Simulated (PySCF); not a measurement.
# What X3LYP and PBE0 cost for C4H6NO

C4H6NO (SMILES CC([O-])CC#N) has 12 atoms, and is taken here with a charge of −1 and with spin multiplicity 1. A TDDFT calculation at the PBE0/def2-SVPD level (171 basis functions) needed 18 s in PySCF, on 1 thread of an Intel Xeon Platinum 8488C (Sapphire Rapids). Every run below took under a minute.

Neighbour distances: C–O 1.29 Å, C–N 1.16 Å, C–C 1.41 to 1.67 Å, C–H 1.09 to 1.14 Å. TDDFT calculations with polarisability, run with PySCF 2.14.0 (with in-house routines). Settings: density fitting. Hardware for each run: 1 thread of an Intel Xeon Platinum 8488C (Sapphire Rapids).

| Method | Basis | Lowest singlet excitation (eV) | HOMO–LUMO gap (eV) | Wall time | Notes |
| --- | --- | --- | --- | --- | --- |
| PBE0 | def2-SVPD (171 functions) | 4.27 | 5.28 | 18 s | 6 singlets and 2 triplets |
| X3LYP | cc-pVDZ (114 functions) | 4.25 | 5.31 | 19 s | 6 singlets and 2 triplets |

No ratio is drawn from the two times, since the runs differ in settings.

Each time is the wall time of a single run on a host shared with other jobs, which makes it rough. The results hold for the settings shown, and need not be converged.
